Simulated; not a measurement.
# The cost of calculations on CAlBCl2

CAlBCl2 (SMILES B#[C][Al]([Cl])[Cl]) has 5 atoms, and is taken here as neutral and with spin multiplicity 1. A run at the r²SCAN-D4/def2-SVP level (82 basis functions) finished in 9.4 s, on 1 thread of an Intel Xeon at 2.5 GHz (Skylake/Cascade Lake). Every run below took under ten seconds.

Neighbour distances: Al–Cl 2.03 Å, Al–C 1.92 Å, B–C 1.31 Å. Single points, computed with an electronic-structure code. Hardware for each run: 1 thread of an Intel Xeon at 2.5 GHz (Skylake/Cascade Lake).
- r²SCAN-D4 (def2-SVP, 82 functions; no search from other starts): 9.4 s; energy −1225.15223 hartree
- HF (STO-3G, 37 functions): 2.3 s; energy −1209.84622 hartree

No cost ratio is given, since the runs differ in settings. A busy host probably lengthened the runs of r²SCAN-D4/def2-SVP and HF/STO-3G.

The r²SCAN-D4/def2-SVP run was launched with `dft run input.yaml --threads 1 --pin off --max-ram 2610MiB --events-out events.jsonl --progress --plain --runs-dir runs`.

Each time is the wall time of a single run on a host shared with other jobs, which makes it rough. The times of the program are those of a development build of December 2026. Unless noted, its times include a search for a lower state from other starts. The results hold for the settings shown, and need not be converged.
